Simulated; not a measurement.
# The cost of calculations on Si15C15Se

The system is a supercell of composition Si15C15Se. A run at the HSE06 level (31 atoms, 1×1×1 shifted k mesh) took 31 s, on one NVIDIA H100 GPU and 2 threads of an AMD EPYC 7R13 (Zen 3), building on an earlier run. Every run below took under a minute.

Cell: 31 atoms, edges of 7.586 Å, angles of 109.5°, 10.84 Å³ per atom. Single points with forces, computed with an electronic-structure code. Settings: a 1×1×1 shifted k mesh; spin-polarised; total moment held. Hardware for each run: one NVIDIA H100 GPU and 2 threads of an AMD EPYC 7R13 (Zen 3).

| Method | Basis | Gap (eV) | Largest force (eV/Å) | Net moment (μB) | Wall time | Notes |
| --- | --- | --- | --- | --- | --- | --- |
| PBE | PAW (an earlier set), 550 eV | 0.48 | 0.027 | 2.00 | 7.2 s |  |
| r²SCAN | PAW (an earlier set), 500 eV | 0.61 | 0.600 | 2.00 | 9.6 s |  |
| HSE06 | PAW (an earlier set), 420 eV | – | 0.516 | – | 31 s | started from an earlier run; also populations, field gradients and analysis of states |

No ratio to PBE is drawn for r²SCAN or HSE06, since the runs differ in settings. At one k point in this cell, the results of HSE06 may be off.

Each time is the wall time of a single run on a host shared with other jobs, which makes it rough. Other jobs may have used the GPU too. The times of the program are those of a development build of December 2026. With spin, its times can include a search for a lower state. Gaps lie between the cell's highest filled and lowest empty level on the k mesh. The 1×1×1 mesh is coarse, and a denser one would cost more. Results belong to these settings; their convergence is not shown here.
